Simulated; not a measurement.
# How long does MP2 take for C4H4S?

C4H4S has 9 atoms, and is taken here with a charge of +1 and with spin multiplicity 2. A run at the MP2/x2c-TZVPPall level (222 basis functions) finished in 46 s, on 2 threads of an Arm Neoverse V1. Every run below took under a minute.

Neighbour distances: C–S 1.62 Å, C–C 1.21 to 1.44 Å, C–H 1.09 Å. Single point with forces, run with an electronic-structure code. Settings: def2-SVPD (139 functions); unrestricted. HSE06 took 6.5 s on 2 threads of an Arm Neoverse V1. Result: energy −552.04788 hartree.

Another geometry was used too. Neighbour distances: C–S 1.44 Å, C–C 1.30 to 1.46 Å, C–H 1.00 to 1.11 Å. The geometry need not be a minimum. Single point with forces, computed with an electronic-structure code. Settings: x2c-TZVPPall (222 functions); restricted open-shell. MP2 (9 frozen orbitals) took 46 s on 2 threads of an Arm Neoverse V1. Result: energy −552.85326 hartree, correlation energy −0.77011 hartree.

The MP2/x2c-TZVPPall run was launched with `dft run in.yaml --threads 2 --pin off --events-out ev --progress --plain --max-ram 4352MiB`.

Each time is the wall time of a single run on a shared host, where other jobs can slow it. The times of the program are those of a development build of December 2026. Unless noted, its times include a search for a lower state from other starts. Results belong to these settings; their convergence is not shown here.
